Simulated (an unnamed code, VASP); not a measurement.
# What r²SCAN cost for BaTl2Br4

The system is a crystal of composition BaTl2Br4. A relaxation of cell and atoms at the r²SCAN+rVV10 level (7 atoms, 4×4×4 k mesh) finished in 6.6 min in the unnamed code, on 4 threads of an Arm Neoverse V1.

Starting cell: 7 atoms, space group I-42m, edges of 9.194 Å, angles of 134.1°, 134.1° and 67°, 56.42 Å³ per atom. Relaxation of cell and atoms, run with the unnamed code. Settings: plane waves to 500 eV with PAW; a 4×4×4 k mesh; no spin polarisation. r²SCAN+rVV10 took 6.6 min on 4 threads of an Arm Neoverse V1. Result: relaxed volume 45.74 Å³/atom, gap 3.12 eV.

The cell is the same as at the start above. Single point with forces, stress and fields on a grid, run with VASP 6.6.1. Settings: plane waves to 500 eV with PAW (Ba_sv, Br, Tl_d); a 6×6×6 k mesh; no spin polarisation; PBEsol. Result: gap 2.96 eV, pressure 0.1 GPa, largest force 0.072 eV/Å.

The r²SCAN+rVV10 run was launched with `dft run input.yaml --threads 4 --pin off --max-ram 4608MiB --backend cpu --events-out ev --progress --plain --runs-dir out`.

Times are wall-clock times, each measured once on a shared host, where other jobs can slow it. The times of the unnamed code are those of a development build of December 2026. Gaps are read on the k mesh, which can miss the band edges. The results hold for the settings shown, and need not be converged.
